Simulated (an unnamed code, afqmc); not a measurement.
# B2 at 11 levels of theory: results, times and hardware

B2 has 2 atoms, and is taken here with a charge of −1 and with spin multiplicity 4, which need not be its ground state. A run at the CCSDT(Q)/aug-cc-pVDZ level (46 basis functions) took 45 s in the unnamed code, on 1 thread of an Arm Neoverse V2.

Neighbour distances: B–B 1.62 Å. The geometry need not be a minimum. Single points, computed with the unnamed code. Settings: unrestricted.

| Method | Basis | Energy (hartree) | Correlation energy (hartree) | Wall time | Hardware | Notes |
| --- | --- | --- | --- | --- | --- | --- |
| PBE | aug-cc-pVDZ (46 functions) | −49.41404 | – | 0.61 s | 1 thread, AMD EPYC 7R13 (Zen 3) |  |
| B97M-V | aug-cc-pVDZ (46 functions) | −49.52502 | – | 1.4 s | 1 thread, AMD EPYC 7R13 (Zen 3) |  |
| r²SCAN | aug-cc-pVDZ (46 functions) | −49.46243 | – | 2.6 s | 1 thread, Arm Neoverse V2 |  |
| HF | aug-cc-pVDZ (46 functions) | −49.17414 | – | 0.57 s | 1 thread, AMD EPYC 7R13 (Zen 3) |  |
| B3LYP | aug-cc-pVDZ (46 functions) | −49.50066 | – | 0.57 s | 1 thread, AMD EPYC 7R13 (Zen 3) |  |
| PBE0 | aug-cc-pVDZ (46 functions) | −49.41987 | – | 0.69 s | 1 thread, Arm Neoverse V2 |  |
| ωB97M-V | aug-cc-pVDZ (46 functions) | −49.47086 | – | 2.9 s | 1 thread, Arm Neoverse V2 |  |
| B2PLYP | aug-cc-pVDZ (46 functions) | −49.43275 | – | 1.1 s | 1 thread, AMD EPYC 7R13 (Zen 3) | 2 frozen orbitals |
| RPA@PBE | aug-cc-pVDZ (46 functions) | −49.42807 | −0.26989 | 1.1 s | 1 thread, AMD EPYC 7R13 (Zen 3) | 2 frozen orbitals |
| RPA@PBE | aug-cc-pVTZ (92 functions) | −49.47923 | −0.31797 | 13 s | 1 × NVIDIA H100 + 2 threads, AMD EPYC 7R13 (Zen 3) | 2 frozen orbitals |

No ratio to PBE/aug-cc-pVDZ is drawn for the higher levels, because of different hardware or settings or searches for a lower state. The highest filled level lies above zero in at least one run, where the extra charge is then held only by the finite basis.

The geometry is the same as above. Single point, run with afqmc (an in-house AFQMC program). Settings: aug-cc-pVDZ (46 functions); unrestricted; 7 correlated electrons; integrals made beforehand. AFQMC/HF (phaseless, with the HF trial state; statistical error 2.12 millihartree) result: energy −49.33696 hartree.

Another geometry was used too. No bond of normal length joins B and B, which come within 3.64 Å. The geometry need not be a minimum. Single points, run with the unnamed code. Settings: aug-cc-pVDZ (46 functions); unrestricted. Each run used 1 thread of an Arm Neoverse V2.

| Method | Energy (hartree) | Correlation energy (hartree) | Wall time | Notes |
| --- | --- | --- | --- | --- |
| PBE | −49.28337 | – | 6.0 s |  |
| CCSDT(Q) | −49.21919 | −0.15561 | 45 s | 2 frozen orbitals |

No cost ratio is given, because of searches for a lower state. The highest filled level lies above zero in at least one run, where the extra charge is then held only by the finite basis. The T1 diagnostic reaches 0.087, so coupled cluster is less dependable here than usual.

The CCSDT(Q)/aug-cc-pVDZ run was launched with `dft run in.yaml --threads 1 --pin off --events-out ev --progress --plain --max-ram 1382MiB`.

Each time is the wall time of a single run on a host shared with other jobs, which makes it rough. Other jobs may have used the GPU too. The times of the unnamed code are those of a development build of December 2026. Unless noted, its times include a search for a lower state from other starts. Results belong to these settings; their convergence is not shown here.
